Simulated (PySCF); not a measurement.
# Timings for C7H9NO: PBE and PBE0

C7H9NO (SMILES N#CC1CCC12CC2O) has 18 atoms, and is taken here as neutral and with spin multiplicity 1. An NMR calculation at the PBE0/cc-pVDZ level (171 basis functions) needed 44 s in PySCF, on 1 thread of an Arm Neoverse N1. Every run below took under five minutes.

Neighbour distances include: C–O 1.39 Å, C–N 1.14 Å, C–C 1.43 to 1.55 Å, O–H 0.96 Å. NMR calculations, run with PySCF 2.14.0 (with in-house routines). Settings: density fitting. Each one ran with 1 thread of an Arm Neoverse N1.

| Method | Basis | Mean C shielding (ppm) | Mean H shielding (ppm) | HOMO–LUMO gap (eV) | Wall time | Notes |
| --- | --- | --- | --- | --- | --- | --- |
| PBE | ANO-RCC-VDZP (171 functions) | 143.9 | 29.53 | 5.69 | 4.0 min | also field gradients |
| PBE0 | cc-pVDZ (171 functions) | 156.4 | 29.84 | 8.47 | 44 s |  |

No ratio is drawn from the two times, since the runs differ in settings.

Each time is the wall time of a single run on a host shared with other jobs, which makes it rough. The results hold for the settings shown, and need not be converged.
